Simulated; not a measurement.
# RuGe at 9 levels of theory: results, times and hardware

RuGe has 2 atoms, and is taken here with a charge of +1 and with spin multiplicity 4, which need not be its ground state. A run at the RPA@PBE/def2-TZVPP level (104 basis functions) finished in 8.5 s, on one NVIDIA H100 GPU and 2 threads of an AMD EPYC 7R13 (Zen 3).

Neighbour distances: Ru–Ge 2.53 Å. Single points, computed with an electronic-structure code. Settings: core potential.

| Method | Basis | Energy (hartree) | Correlation energy (hartree) | Wall time | Hardware | Notes |
| --- | --- | --- | --- | --- | --- | --- |
| PBE | def2-TZVPP (104 functions) | −2171.28875 | – | 7.5 s | 1 × NVIDIA H100 + 2 threads, AMD EPYC 7R13 (Zen 3) | unrestricted |
| r²SCAN | def2-TZVPP (104 functions) | −2171.59879 | – | 7.5 s | 1 × NVIDIA H100 + 2 threads, AMD EPYC 7R13 (Zen 3) | unrestricted |
| HF | def2-TZVPP (104 functions) | −2169.24851 | – | 54 s | 1 thread, AMD EPYC 7R13 (Zen 3) | unrestricted |
| B3LYP | def2-TZVPP (104 functions) | −2171.64910 | – | 9.0 s | 1 × NVIDIA H100 + 2 threads, AMD EPYC 7R13 (Zen 3) | unrestricted |
| HSE06 | def2-TZVPP (104 functions) | −2171.29486 | – | 3.4 s | 1 × NVIDIA H100 + 2 threads, AMD EPYC 7R13 (Zen 3) | unrestricted |
| ωB97M-V | def2-TZVPP (104 functions) | −2171.35733 | – | 10 s | 1 × NVIDIA H100 + 2 threads, AMD EPYC 7R13 (Zen 3) | unrestricted |
| B2PLYP | def2-TZVPP (104 functions) | −2170.97114 | – | 10 s | 1 × NVIDIA H100 + 2 threads, AMD EPYC 7R13 (Zen 3) | 18 frozen orbitals; unrestricted |
| MP2 | def2-mTZVP (69 functions) | −2169.35276 | −0.12926 | 18 s | 1 thread, Arm Neoverse V1 | 18 frozen orbitals; restricted open-shell |
| RPA@PBE | def2-TZVPP (104 functions) | −2169.67675 | −0.51740 | 8.5 s | 1 × NVIDIA H100 + 2 threads, AMD EPYC 7R13 (Zen 3) | 18 frozen orbitals; unrestricted |

No ratio to PBE/def2-TZVPP is drawn for the higher levels, because of different hardware or settings or searches for a lower state. ⟨S²⟩ of the unrestricted determinant reaches 4.48, against 3.75 for a pure spin state.

The RPA@PBE/def2-TZVPP run was launched with `dft run in.yaml --threads 2 --pin off --events-out ev --progress --plain --max-ram 24576MiB --backend cuda --devices 0, --max-vram 18GiB`.

Times are wall-clock times, each measured once on a shared host, where other jobs can slow it. Other jobs may have used the GPU too. The program was a development build of December 2026, and later builds may differ in speed. Unless noted, its times include a search for a lower state from other starts. Results belong to these settings; their convergence is not shown here.
